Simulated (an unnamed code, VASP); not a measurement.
Timings for Na32Cl31: HSE06

The system is a supercell of composition Na32Cl31. A run at the HSE06 level (63 atoms, 1×1×1 k mesh) took 29 min in VASP, with 8 MPI ranks on an Intel Xeon Platinum 8375C (Ice Lake).

Cell: 63 atoms, edges of 11.280 Å, angles of 90°, 22.78 Å³ per atom. Single point with forces, stress, populations and fields on a grid, run with VASP 6.6.1. Settings: plane waves to 400 eV with PAW (Cl, Na_pv); a 1×1×1 k mesh; spin-polarised; total moment held. HSE06 (PRECFOCK = Fast) took 29 min with 8 MPI ranks on an Intel Xeon Platinum 8375C (Ice Lake). Result: pressure 0.1 GPa, largest force 0.025 eV/Å, net moment 1.00 μB.

The time of HSE06 includes a first step with PBE, which took 5.7 min.

Another structure of this composition, at the start: 63 atoms, edges of 11.200 Å, angles of 90°, 22.30 Å³ per atom. Relaxation of the atoms, computed with the unnamed code. Further output: populations. Settings: plane waves to 420 eV with PAW; a 1×1×1 shifted k mesh; spin-polarised; symmetry off; PBEsol. Result: gap 0.89 eV, net moment 1.00 μB.

Each step of the HSE06 run was launched with:
    mpirun -np 8 vasp_gam > vasp.out

Each time is the wall time of a single run on a host shared with other jobs, which makes it rough. Gaps lie between the cell's highest filled and lowest empty level on the k mesh. The results hold for the settings shown, and need not be converged.
